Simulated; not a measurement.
The cost of calculations on Mg16O15

The system is a supercell of composition Mg16O15 with a charge of +2 per cell. A run at the HSE06 level (31 atoms, 1×1×1 shifted k mesh) needed 23 s, on 8 threads of an AMD EPYC 7R43 (Zen 3).

Cell: 31 atoms, edges of 7.369 Å, angles of 109.5°, 9.94 Å³ per atom. Single points with forces, computed with an electronic-structure code. Settings: a 1×1×1 shifted k mesh; no spin polarisation.

Method  Basis                         Gap (eV)  Largest force (eV/Å)  Wall time  Hardware
LDA     PAW (an earlier set), 420 eV  3.00      0.224                 2.6 s      8 threads, AMD EPYC 7R43 (Zen 3)
PBEsol  PAW (an earlier set), 420 eV  2.94      0.065                 2.4 s      8 threads, AMD EPYC 7R43 (Zen 3)
r²SCAN  PAW (an earlier set), 500 eV  3.45      0.173                 4.4 s      8 threads, AMD EPYC 7R43 (Zen 3)
HSE06   PAW (an earlier set), 420 eV  4.39      0.266                 23 s       8 threads, AMD EPYC 7R43 (Zen 3)
HSE06   PAW (an earlier set), 420 eV  4.39      0.266                 19 s       1 × NVIDIA H100 + 2 threads, AMD EPYC 7R13 (Zen 3)

On like hardware and at like settings, HSE06 (CPU) took about 8.7 times as long as LDA. No ratio to LDA is drawn for r²SCAN or HSE06 (GPU), since the runs differ in hardware or settings. From LDA to HSE06 (CPU) the gap goes from 3.00 to 4.39 eV.

The HSE06 (CPU) run was launched with:
    dft run input.yaml --threads 8 --pin off --max-ram 19783MiB --backend cpu --events-out ev --progress --plain --runs-dir out

Each time is the wall time of a single run on a shared host, where other jobs can slow it. Other jobs may have used the GPU too. The program was a development build of December 2026, and later builds may differ in speed. Gaps lie between the cell's highest filled and lowest empty level on the k mesh. The 1×1×1 mesh is coarse, and a denser one would cost more. The results hold for the settings shown, and need not be converged.
